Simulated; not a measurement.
# How long does CCSD(T) take for BSnH5O?

BSnH5O has 8 atoms, and is taken here as neutral and with spin multiplicity 1. A run at the CCSD(T)/def2-TZVPP level (182 basis functions) finished in 73 s, on 2 threads of an Arm Neoverse V1. Every run below took under five minutes.

Neighbour distances include: B–Sn 2.29 Å, B–O 1.65 Å, Sn–H 1.84 Å, O–H 0.96 to 0.99 Å. Single points, run with an electronic-structure code. Settings: def2-TZVPP (182 functions); core potential. Each run used 2 threads of an Arm Neoverse V1.

| Method | Energy (hartree) | Correlation energy (hartree) | HOMO–LUMO gap (eV) | Wall time | Notes |
| --- | --- | --- | --- | --- | --- |
| PBE-D4 | −317.25022 | – | – | 1.9 s |  |
| r²SCAN-D4 | −317.39763 | – | – | 4.3 s |  |
| B3LYP-D4 | −317.47141 | – | – | 2.8 s |  |
| PBE0-D4 | −317.26564 | – | 3.02 | 2.7 s |  |
| ωB97M-V | −317.27652 | – | – | 9.5 s |  |
| CCSD(T) | −316.53149 | −0.73989 | – | 73 s | 6 frozen orbitals |

At the same numerical settings on the same kind of machine, r²SCAN-D4 took about 2.2 times as long as PBE-D4, ωB97M-V about 4.9 times and CCSD(T) about 37 times.

The CCSD(T) run was launched with `dft run in.yaml --threads 2 --pin off --events-out ev --progress --plain --max-ram 4352MiB`.

Each time is the wall time of a single run on a host shared with other jobs, which makes it rough. The times of the program are those of a development build of December 2026. Unless noted, its times include a search for a lower state from other starts. The results hold for the settings shown, and need not be converged.
